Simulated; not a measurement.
C5H6N2Se at 2 levels of theory: results, times and hardware

C5H6N2Se (SMILES CN=Cc1c[se]cn1) has 14 atoms, and is taken here as neutral and with spin multiplicity 1. A run at the r²SCAN-D4/def2-SVP level (160 basis functions) finished in 2.4 s, on 4 threads of an Arm Neoverse V1.

Neighbour distances: C–Se 1.84 to 1.89 Å, C–N 1.26 to 1.44 Å, C–C 1.37 to 1.45 Å, C–H 1.07 to 1.10 Å. Single points, run with an electronic-structure code. Each one ran with 4 threads of an Arm Neoverse V1.

Method     Basis                     Energy (hartree)  Wall time  Notes
r²SCAN-D4  def2-SVP (160 functions)  −2704.46666       2.4 s      no search from other starts
HF         STO-3G (59 functions)     −2671.48711       0.30 s

No cost ratio is given, since the runs differ in settings.

The r²SCAN-D4/def2-SVP run was launched with:
    dft run input.yaml --threads 4 --pin off --max-ram 7830MiB --events-out events.jsonl --progress --plain --runs-dir runs

Times are wall-clock times, each measured once on a host shared with other jobs, which makes it rough. The program was a development build of December 2026, and later builds may differ in speed. Unless noted, its times include a search for a lower state from other starts. The results hold for the settings shown, and need not be converged.
